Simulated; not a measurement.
# What PBE and r²SCAN cost for Sr2WZnO6

The system is a crystal of composition Sr2WZnO6. A run at the r²SCAN level (10 atoms, 6×6×6 k mesh) took 4.0 s, on 2 threads of an Intel Xeon 6975P-C (Granite Rapids). Every run below took under five minutes.

Cell: 10 atoms, space group Fm-3m, edges of 5.617 Å, angles of 60°, 12.53 Å³ per atom. Single points with forces and stress, run with an electronic-structure code. Settings: a 6×6×6 k mesh; no spin polarisation. Hardware for each run: 2 threads of an Intel Xeon 6975P-C (Granite Rapids).

| Method | Basis | Gap (eV) | Pressure (GPa) | Largest force (eV/Å) | Wall time | Notes |
| --- | --- | --- | --- | --- | --- | --- |
| PBE | PAW, 420 eV | 2.95 | 5.0 | 0.206 | 2.2 s | also bands on a path |
| r²SCAN | PAW, 500 eV | 3.28 | 0.0 | 0.000 | 4.0 s |  |

No cost ratio is given, since the runs differ in settings.

Starting cell: 10 atoms, space group Fm-3m, edges of 5.619 Å, angles of 60°, 12.54 Å³ per atom. Relaxation of cell and atoms, run with an electronic-structure code. Further output: DOS, Bader charges, populations and fields on a grid. Settings: plane waves to 500 eV with PAW; a 6×6×6 k mesh; no spin polarisation; started from an earlier run. r²SCAN took 74 s on 2 threads of an Arm Neoverse V2. Result: relaxed volume 12.54 Å³/atom, gap 3.28 eV.

The r²SCAN (single point) run was launched with `dft run input.yaml --threads 2 --pin off --max-ram 3686MiB --backend cpu --events-out ev --progress --plain --runs-dir out`.

Times are wall-clock times, each measured once on a host shared with other jobs, which makes it rough. The program was a development build of December 2026, and later builds may differ in speed. Gaps are read on the k mesh, which can miss the band edges. Results belong to these settings; their convergence is not shown here.
